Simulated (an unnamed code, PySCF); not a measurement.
# C3H8GeOS: results and run times by method

C3H8GeOS (SMILES CC(=S)C[O][GeH3]) has 14 atoms, and is taken here as neutral and with spin multiplicity 1. A TDDFT calculation at the PBE0/def2-SVPD level (212 basis functions) needed 47 s in PySCF, on 1 thread of an Intel Xeon at 2.7 GHz.

Neighbour distances include: Ge–O 1.77 Å, C–S 1.62 Å, C–O 1.38 Å, C–C 1.49 to 1.50 Å. TDDFT calculations with polarisability, computed with PySCF 2.14.0 (with in-house routines). Settings: def2-SVPD (212 functions); density fitting. Each one ran with 1 thread of an Intel Xeon at 2.7 GHz.
- HCTH407 (6 singlets; continuum solvent, chloroform): 36 s; lowest singlet excitation 2.65 eV, HOMO–LUMO gap 2.50 eV
- PBE0 (6 singlets and 2 triplets): 47 s; lowest singlet excitation 2.75 eV, HOMO–LUMO gap 4.44 eV

No cost ratio is given, since the runs differ in settings.

Another geometry was used too. Neighbour distances include: Ge–O 1.75 Å, C–S 1.62 Å, C–O 1.40 Å, C–C 1.48 to 1.50 Å. Single point, computed with the unnamed code. Settings: def2-SVP (146 functions); no search from other starts. r²SCAN-D4 result: energy −2668.85729 hartree.

The r²SCAN-D4/def2-SVP run was launched with `dft run input.yaml --threads 4 --pin off --max-ram 7830MiB --events-out events.jsonl --progress --plain --runs-dir runs`.

Each time is the wall time of a single run on a shared host, where other jobs can slow it. Results belong to these settings; their convergence is not shown here.
